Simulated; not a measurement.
# How long does HSE06 take for AgAl32O48?

The system is a supercell of composition AgAl32O48 with a charge of +1 per cell. A run at the HSE06 level (81 atoms, 1×1×1 k mesh) finished in 53 s, on 8 threads of an Arm Neoverse V2. Every run below took under a minute.

Cell: 81 atoms, edges of 10.361 Å, angles of 55.3°, 8.65 Å³ per atom. Single points with forces, run with an electronic-structure code. Settings: no spin polarisation. Hardware for each run: 8 threads of an Arm Neoverse V2.
- PBE (plane waves to 420 eV with PAW (an earlier set); 1×1×1 shifted mesh): 9.5 s; gap 4.04 eV, largest force 0.026 eV/Å
- r²SCAN (plane waves to 500 eV with PAW (an earlier set); 1×1×1 mesh): 9.5 s; gap 4.52 eV, largest force 0.180 eV/Å
- HSE06 (plane waves to 420 eV with PAW (an earlier set); 1×1×1 mesh): 53 s; gap 5.64 eV, largest force 0.274 eV/Å

No ratio to PBE is drawn for r²SCAN or HSE06, since the runs differ in settings.

The HSE06 run was launched with `dft run input.yaml --threads 8 --pin off --max-ram 19783MiB --backend cpu --events-out ev --progress --plain --runs-dir out`.

Times are wall-clock times, each measured once on a shared host, where other jobs can slow it. The program was a development build of December 2026, and later builds may differ in speed. Gaps lie between the cell's highest filled and lowest empty level on the k mesh. The 1×1×1 mesh is coarse, and a denser one would cost more. Results belong to these settings; their convergence is not shown here.
